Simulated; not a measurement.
What PBE and HSE06 cost for Ge13Si3

The system is a periodic cell of composition Ge13Si3. A run at the HSE06 level (64 atoms, 1×1×1 k mesh) took 38 s, on one NVIDIA GB300 GPU and 8 threads of an Arm Neoverse V2. Every run below took under a minute.

Cell: 64 atoms, space group P1, edges of 11.242 Å, angles of 90°, 22.20 Å³ per atom. Single points with forces, populations and analysis of states, run with an electronic-structure code. Settings: a 1×1×1 k mesh; no spin polarisation. Each one ran with one NVIDIA GB300 GPU and 8 threads of an Arm Neoverse V2.

Method  Basis        Gap (eV)  Largest force (eV/Å)  Wall time
PBE     PAW, 420 eV  0.30      0.105                 3.1 s
r²SCAN  PAW, 500 eV  0.58      0.148                 5.4 s
HSE06   PAW, 420 eV  1.01      0.146                 38 s

No ratio to PBE is drawn for r²SCAN or HSE06, because of different settings or a GPU on a shared host. From PBE to HSE06 the gap goes from 0.30 to 1.01 eV.

The HSE06 run was launched with:
    dft run in.yaml --threads 8 --pin off --max-ram 118750MiB --runs-dir r --events-out ev --progress --plain --backend cuda --devices 0,

Times are wall-clock times, each measured once on a host shared with other jobs, which makes it rough. Other jobs may have used the GPU too. The times of the program are those of a development build of December 2026. Gaps are read on the k mesh, which can miss the band edges. The results hold for the settings shown, and need not be converged.
